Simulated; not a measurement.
# How long does r²SCAN take for TiH4S2O2?

TiH4S2O2 has 9 atoms, and is taken here as neutral and with spin multiplicity 1. A run at the r²SCAN-D4/def2-SVP level (115 basis functions) needed 1.5 s, on 2 threads of an Intel Xeon 6975P-C (Granite Rapids).

Neighbour distances include: Ti–S 2.37 to 3.13 Å, S–S 2.05 Å, Ti–O 1.69 Å, Ti–H 1.60 Å. Single points, run with an electronic-structure code. Each one ran with 2 threads of an Intel Xeon 6975P-C (Granite Rapids).

| Method | Basis | Energy (hartree) | HOMO–LUMO gap (eV) | Wall time | Notes |
| --- | --- | --- | --- | --- | --- |
| r²SCAN-D4 | def2-SVP (115 functions) | −1798.20306 | 2.92 | 1.5 s | no search from other starts |
| HF | STO-3G (50 functions) | −1776.38269 | – | 0.22 s |  |

No ratio is drawn from the two times, since the runs differ in settings.

The r²SCAN-D4/def2-SVP run was launched with `dft run input.yaml --threads 2 --pin off --max-ram 5220MiB --events-out events.jsonl --progress --plain --runs-dir runs`.

Each time is the wall time of a single run on a shared host, where other jobs can slow it. The times of the program are those of a development build of December 2026. Unless noted, its times include a search for a lower state from other starts. The results hold for the settings shown, and need not be converged.
